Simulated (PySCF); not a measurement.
# Timings for C7H11BF3: LC-ωPBE and PBE0

C7H11BF3 (SMILES F[B-](F)(F)C1CCC2(CC2)C1) has 22 atoms, and is taken here with a charge of −1 and with spin multiplicity 1. An NMR calculation at the PBE0/pcSseg-1 level (242 basis functions) took 47 s in PySCF, on 1 thread of an Arm Neoverse V1. Every run below took under five minutes.

Neighbour distances: B–F 1.42 to 1.43 Å, C–C 1.50 to 1.53 Å, B–C 1.63 Å, C–H 1.10 to 1.11 Å. NMR calculation, run with PySCF 2.14.0 (with in-house routines). Settings: pcSseg-1 (242 functions); density fitting. PBE0 took 47 s on 1 thread of an Arm Neoverse V1. Result: mean C shielding 152.2 ppm, mean H shielding 30.43 ppm, HOMO–LUMO gap 7.53 eV.

The geometry is the same as above. Single point, computed with PySCF 2.14.0 (with in-house routines). Settings: ma-def2-SVP (253 functions); density fitting. LC-ωPBE took 60 s on 1 thread of an Arm Neoverse V1. Result: energy −597.22069 hartree, HOMO–LUMO gap 9.69 eV.

Times are wall-clock times, each measured once on a host shared with other jobs, which makes it rough. The results hold for the settings shown, and need not be converged.
